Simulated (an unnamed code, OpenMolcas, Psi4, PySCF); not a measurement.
# How long does CCSD(T) take for CF?

CF has 2 atoms, and is taken here with a charge of +1 and with spin multiplicity 3, which need not be its ground state. A run at the CCSD(T)/def2-QZVPP level (114 basis functions) took 10 s in the unnamed code, on one NVIDIA H100 GPU and 2 threads of an AMD EPYC 7R13 (Zen 3).

Neighbour distances: C–F 1.32 Å. Single points, run with the unnamed code.

| Method | Basis | Energy (hartree) | Correlation energy (hartree) | Wall time | Hardware | Notes |
| --- | --- | --- | --- | --- | --- | --- |
| PBE | 6-31G (18 functions) | −137.09101 | – | 0.45 s | 1 thread, Arm Neoverse V1 | unrestricted |
| revPBE | 6-31G (18 functions) | −137.19802 | – | 0.48 s | 1 thread, Arm Neoverse V1 | unrestricted |
| B97M-V | 6-31G (18 functions) | −137.18788 | – | 1.9 s | 1 thread, Arm Neoverse V1 | unrestricted |
| r²SCAN | 6-31G (18 functions) | −137.17102 | – | 1.1 s | 1 thread, Arm Neoverse V1 | unrestricted |
| HF | 6-31G (18 functions) | −136.65239 | – | 0.09 s | 1 thread, Arm Neoverse V1 | unrestricted |
| B3LYP | 6-31G (18 functions) | −137.22327 | – | 0.33 s | 1 thread, Arm Neoverse V1 | unrestricted |
| PBE0 | 6-31G (18 functions) | −137.08447 | – | 0.33 s | 1 thread, Arm Neoverse V1 | unrestricted |
| ωB97M-V | 6-31G (18 functions) | −137.18559 | – | 1.4 s | 1 thread, Arm Neoverse V1 | unrestricted |
| B2PLYP | 6-31G (18 functions) | −137.09633 | – | 0.75 s | 1 thread, Arm Neoverse V1 | 2 frozen orbitals; unrestricted |
| RPA@PBE | 6-31G (18 functions) | −136.90490 | −0.28039 | 0.57 s | 1 thread, Arm Neoverse V1 | 2 frozen orbitals; unrestricted |
| MRCISD+Q(6,8) | 6-31G (18 functions) | −136.83260 | – | 17 s | 1 thread, Arm Neoverse V1 | frozen core; restricted open-shell |
| CCSD(T) | 6-31G (18 functions) | −136.83240 | −0.18001 | 0.72 s | 1 thread, Arm Neoverse V1 | 2 frozen orbitals; unrestricted |
| CCSD(T) | def2-QZVPP (114 functions) | −137.12604 | −0.36187 | 10 s | 1 × NVIDIA H100 + 2 threads, AMD EPYC 7R13 (Zen 3) | 2 frozen orbitals; unrestricted |
| CCSDT(Q) | 6-31G (18 functions) | −136.83430 | −0.18190 | 3.4 s | 1 thread, Arm Neoverse V1 | 2 frozen orbitals; unrestricted |
| CCSDTQ | 6-31G (18 functions) | −136.83401 | −0.18161 | 38 s | 1 thread, Arm Neoverse V1 | 2 frozen orbitals; unrestricted |
| full CI | 6-31G (18 functions) | −136.83394 | – | 39 s | 1 thread, Arm Neoverse V1 | 2 frozen orbitals; restricted open-shell |

No ratio to PBE/6-31G is drawn for the higher levels, because of different hardware or settings or searches for a lower state. CCSDTQ/6-31G lies 1.61 millihartree below CCSD(T)/6-31G.

Another geometry was used too. Neighbour distances: C–F 1.15 Å. Single points, run with Psi4 1.11. Settings: aug-cc-pVTZ (92 functions); unrestricted. Hardware for each run: 1 thread of an Intel Xeon at 2.5 GHz (Skylake/Cascade Lake).

| Method | Energy (hartree) | Correlation energy (hartree) | Notes |
| --- | --- | --- | --- |
| SVWN5 | −136.32392 | – | also forces |
| TPSS | −137.33863 | – | also forces |
| HF | −136.76813 | – |  |
| PBE0 | −137.18213 | – | also forces |
| DSD-PBEP86 | −137.13121 | – | 2 frozen orbitals; density fitting for correlation |
| MP2 | −137.08192 | −0.31379 | 2 frozen orbitals |
| MP3 | −137.08179 | −0.31366 | 2 frozen orbitals |
| CCSD(T) | −137.09959 | −0.33146 | 2 frozen orbitals |

MP2 gives 95 % of the correlation energy of CCSD(T).

The geometry is the same as just above. Single points, run with PySCF 2.14.0. Settings: aug-cc-pVTZ (92 functions); unrestricted. Each run used 1 thread of an Arm Neoverse V1.

| Method | Energy (hartree) | Correlation energy (hartree) | Notes |
| --- | --- | --- | --- |
| PBE | −137.17948 | – |  |
| r²SCAN | −137.26716 | – |  |
| B3LYP | −137.31741 | – |  |
| B2PLYP | −137.24045 | – | 2 frozen orbitals |
| CCSD(T) | −137.09959 | −0.33146 | 2 frozen orbitals |

The geometry is the same as just above. Single points, run with OpenMolcas 26.06. Settings: aug-cc-pVTZ (92 functions). Each one ran with 1 thread of an Intel Xeon 6975P-C (Granite Rapids).

| Method | Energy (hartree) | Notes |
| --- | --- | --- |
| PBE | −137.17948 | unrestricted |
| r²SCAN | −137.26716 | unrestricted |
| HF | −136.76813 | unrestricted |
| PBE0 | −137.18213 | unrestricted |
| CCSD(T) | −137.09954 | 2 frozen orbitals; restricted open-shell |

The CCSD(T)/def2-QZVPP run was launched with `dft run in.yaml --threads 2 --pin off --events-out ev --progress --plain --max-ram 24576MiB --backend cuda --devices 0, --max-vram 18GiB`.

Times are wall-clock times, each measured once on a host shared with other jobs, which makes it rough. Other jobs may have used the GPU too. The unnamed code was a development build of December 2026, and later builds may differ in speed. Unless noted, its times include a search for a lower state from other starts. The results hold for the settings shown, and need not be converged.
